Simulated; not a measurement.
# The cost of calculations on WO3

The system is a crystal of composition WO3. A run at the HSE06 level (4 atoms, 6×6×6 k mesh) needed 13 min, on 1 thread of an Arm Neoverse V1.

Cell: 4 atoms, space group R3m, edges of 3.855 Å, angles of 89.7°, 14.32 Å³ per atom. Single points, run with an electronic-structure code. Settings: plane waves to 420 eV with PAW; a 6×6×6 k mesh; no spin polarisation. Each run used 1 thread of an Arm Neoverse V1.

| Method | Gap (eV) | Pressure (GPa) | Largest force (eV/Å) | Wall time | Notes |
| --- | --- | --- | --- | --- | --- |
| PBE | 2.01 | – | – | 6.1 s | started from an earlier run; also analysis of states |
| PBEsol | 1.94 | −4.8 | 0.107 | 63 s | also forces, stress, bands on a path, DOS, Bader charges and populations |
| HSE06 | 3.19 | −8.1 | 0.833 | 13 min | also forces, stress, bands on a path, DOS and populations |

No ratio to PBE is drawn for HSE06, since the runs differ in settings. From PBE to HSE06 the gap goes from 2.01 to 3.19 eV.

The HSE06 run was launched with `dft run input.yaml --threads 1 --pin off --max-ram 2560MiB --backend cpu --events-out ev --progress --plain --runs-dir out`.

Times are wall-clock times, each measured once on a shared host, where other jobs can slow it. The times of the program are those of a development build of December 2026. Gaps are read on the k mesh, which can miss the band edges. Results belong to these settings; their convergence is not shown here.
